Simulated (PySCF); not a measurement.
Timings for TiH2SF4: PBE, CCSD(T) and more

TiH2SF4 has 8 atoms, and is taken here as neutral and with spin multiplicity 1. A run at the CCSD(T)/def2-SVP level (115 basis functions) needed 81 s in PySCF, on 2 threads of an Intel Xeon 6975P-C (Granite Rapids). Every run below took under five minutes.

Neighbour distances: Ti–S 2.92 Å, Ti–F 1.74 to 1.75 Å, S–H 1.34 Å. Single points, computed with PySCF 2.14.0. Settings: density fitting. Each run used 2 threads of an Intel Xeon 6975P-C (Granite Rapids).

Method     Basis                       Energy (hartree)  Correlation energy (hartree)  HOMO–LUMO gap (eV)  Dipole (D)  Wall time  Notes
PBE-D4     def2-TZVPP (258 functions)  −1647.99628       –                             3.82                3.01        19 s
SVWN5      def2-TZVPP (258 functions)  −1642.84245       –                             3.67                3.12        14 s
r²SCAN-D4  def2-TZVPP (258 functions)  −1648.54027       –                             4.15                3.08        29 s
B3LYP-D4   def2-TZVPP (258 functions)  −1648.78763       –                             5.50                3.11        13 s
PBE0-D4    def2-TZVPP (258 functions)  −1648.01657       –                             6.12                3.15        13 s
ωB97M-V    def2-TZVPP (258 functions)  −1648.55304       –                             10.65               3.07        67 s
B2PLYP     def2-TZVPP (258 functions)  −1648.24308       –                             –                   –           13 s       14 frozen orbitals
MP2        def2-TZVPP (258 functions)  −1646.96346       −1.62804                      –                   –           3.9 s      14 frozen orbitals
CCSD(T)    def2-SVP (115 functions)    −1645.82068       −1.26762                      –                   –           81 s       14 frozen orbitals

On like hardware and at like settings, ωB97M-V/def2-TZVPP took about 3.5 times as long as PBE-D4/def2-TZVPP, B2PLYP/def2-TZVPP about 0.66 times and MP2/def2-TZVPP about 0.20 times. A ratio under one can come from fewer iterations or a quieter host. No ratio to PBE-D4/def2-TZVPP is drawn for CCSD(T)/def2-SVP, since the runs differ in settings.

The CCSD(T)/def2-SVP run was launched with:
    python input.py

Times are wall-clock times, each measured once on a host shared with other jobs, which makes it rough. The results hold for the settings shown, and need not be converged.
